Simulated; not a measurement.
# What LDA and CCSD(T) cost for C2H5BO2

C2H5BO2 (SMILES C=COBO) has 10 atoms, and is taken here as neutral and with spin multiplicity 1. A run at the CCSD(T)/def2-TZVPP level (225 basis functions) finished in 2.7 min, on 2 threads of an Arm Neoverse V2.

Neighbour distances include: C–O 1.36 Å, B–O 1.35 to 1.36 Å, C–C 1.32 Å, O–H 0.96 Å. Single points, computed with an electronic-structure code. Each run used 2 threads of an Arm Neoverse V2.

| Method | Basis | Energy (hartree) | Correlation energy (hartree) | HOMO–LUMO gap (eV) | Dipole (D) | Wall time | Notes |
| --- | --- | --- | --- | --- | --- | --- | --- |
| LDA | def2-TZVPP (225 functions) | −252.59785 | – | 5.17 | – | 1.9 s |  |
| BLYP-D4 | def2-TZVPP (225 functions) | −254.63300 | – | 5.21 | – | 2.5 s |  |
| B97M-V | def2-TZVPP (225 functions) | −254.65686 | – | 5.80 | – | 12 s |  |
| r²SCAN-D4 | def2-TZVPP (225 functions) | −254.55174 | – | 5.75 | 1.63 | 6.5 s | also forces |
| BHLYP-D4 | def2-TZVPP (225 functions) | −254.56482 | – | 9.52 | – | 3.6 s |  |
| HSE06-D4 | def2-TZVPP (225 functions) | −254.38664 | – | 6.66 | – | 3.6 s |  |
| PBE0-D4 | def2-TZVPP (225 functions) | −254.40004 | – | 7.45 | – | 3.2 s |  |
| PBE-QIDH | def2-TZVPP (225 functions) | −254.35830 | – | – | – | 7.0 s | 5 frozen orbitals |
| MP2 | def2-QZVPP (435 functions) | −254.20690 | −0.95740 | – | – | 28 s | 5 frozen orbitals |
| RPA@PBE | def2-TZVPP (225 functions) | −254.60475 | −1.42159 | – | – | 7.5 s | 5 frozen orbitals |
| CCSD(T) | def2-TZVPP (225 functions) | −254.19356 | −0.95623 | – | – | 2.7 min | 5 frozen orbitals |

At the same numerical settings on the same kind of machine, PBE-QIDH/def2-TZVPP took about 3.6 times as long as LDA/def2-TZVPP, RPA@PBE/def2-TZVPP about 3.9 times and CCSD(T)/def2-TZVPP about 85 times. No ratio to LDA/def2-TZVPP is drawn for r²SCAN-D4/def2-TZVPP or MP2/def2-QZVPP, since the runs differ in settings.

The CCSD(T)/def2-TZVPP run was launched with `dft run in.yaml --threads 2 --pin off --events-out ev --progress --plain --max-ram 4352MiB`.

Each time is the wall time of a single run on a host shared with other jobs, which makes it rough. The program was a development build of December 2026, and later builds may differ in speed. Unless noted, its times include a search for a lower state from other starts. Results belong to these settings; their convergence is not shown here.
